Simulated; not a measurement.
C4H4ClF3 at 2 levels of theory: results, times and hardware

C4H4ClF3 (SMILES CC(Cl)C(F)=C(F)F) has 12 atoms, and is taken here as neutral and with spin multiplicity 1. A run at the r²SCAN-D4/def2-SVP level (136 basis functions) took 1.8 s, on 4 threads of an Arm Neoverse V1. Every run below took under ten seconds.

Neighbour distances: C–Cl 1.81 Å, C–F 1.32 to 1.35 Å, C–C 1.33 to 1.52 Å, C–H 1.09 Å. Single points, run with an electronic-structure code. Each one ran with 4 threads of an Arm Neoverse V1.

Method     Basis                     Energy (hartree)  Wall time  Notes
r²SCAN-D4  def2-SVP (136 functions)  −913.78295        1.8 s      no search from other starts
HF         STO-3G (48 functions)     −900.60884        0.18 s

No ratio is drawn from the two times, since the runs differ in settings.

The r²SCAN-D4/def2-SVP run was launched with:
    dft run input.yaml --threads 4 --pin off --max-ram 7830MiB --events-out events.jsonl --progress --plain --runs-dir runs

Times are wall-clock times, each measured once on a shared host, where other jobs can slow it. The program was a development build of December 2026, and later builds may differ in speed. Unless noted, its times include a search for a lower state from other starts. Results belong to these settings; their convergence is not shown here.
